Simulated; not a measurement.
# What r²SCAN and CCSD(T) cost for InSi2H7O3

InSi2H7O3 has 13 atoms, and is taken here as neutral and with spin multiplicity 1. A run at the CCSD(T)/def2-SVP level (139 basis functions) finished in 89 s, on 2 threads of an Arm Neoverse N1.

Neighbour distances include: In–Si 2.95 Å, In–O 2.10 to 2.41 Å, Si–O 1.61 to 1.72 Å, In–H 1.71 to 1.72 Å. Single points, computed with an electronic-structure code. Settings: core potential. Each run used 2 threads of an Arm Neoverse N1.
- MP2 (def2-TZVPP, 325 functions; 17 frozen orbitals): 29 s; energy −997.33338 hartree, correlation energy −1.24924 hartree
- CCSD(T) (def2-SVP, 139 functions; 17 frozen orbitals): 89 s; energy −996.48064 hartree, correlation energy −0.91472 hartree

No ratio is drawn from the two times, since the runs differ in settings.

Another geometry was used too. Neighbour distances include: In–Si 2.86 Å, In–O 2.09 to 2.40 Å, Si–O 1.58 to 1.70 Å, In–H 1.68 to 1.69 Å. Single point, computed with an electronic-structure code. Settings: def2-SVP (139 functions); no search from other starts; core potential. r²SCAN-D4 took 6.0 s on 2 threads of an Arm Neoverse N1. Result: energy −998.71179 hartree, HOMO–LUMO gap 5.77 eV.

The CCSD(T)/def2-SVP run was launched with `dft run input.yaml --threads 2 --pin off --max-ram 6090MiB --events-out events.jsonl --progress --plain --runs-dir runs`.

Each time is the wall time of a single run on a host shared with other jobs, which makes it rough. The program was a development build of December 2026, and later builds may differ in speed. Unless noted, its times include a search for a lower state from other starts. Results belong to these settings; their convergence is not shown here.
